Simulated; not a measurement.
The cost of calculations on C2OP

C2OP (SMILES [C]1[C]2OP12) has 4 atoms, and is taken here as neutral and with spin multiplicity 2. A run at the r²SCAN-D4/def2-SVP level (60 basis functions) needed 2.3 s, on 1 thread of an Arm Neoverse V2. Every run below took under ten seconds.

Neighbour distances: P–O 1.70 Å, C–P 1.86 to 2.19 Å, C–O 1.34 Å, C–C 1.27 Å. Single points, run with an electronic-structure code. Settings: unrestricted. Each one ran with 1 thread of an Arm Neoverse V2.

Method     Basis                    Energy (hartree)  Wall time  Notes
r²SCAN-D4  def2-SVP (60 functions)  −492.23658        2.3 s      no search from other starts
HF         STO-3G (24 functions)    −485.32932        0.24 s

No cost ratio is given, since the runs differ in settings.

The r²SCAN-D4/def2-SVP run was launched with:
    dft run input.yaml --threads 1 --pin off --max-ram 2610MiB --events-out events.jsonl --progress --plain --runs-dir runs

Each time is the wall time of a single run on a shared host, where other jobs can slow it. The times of the program are those of a development build of December 2026. Unless noted, its times include a search for a lower state from other starts. Results belong to these settings; their convergence is not shown here.
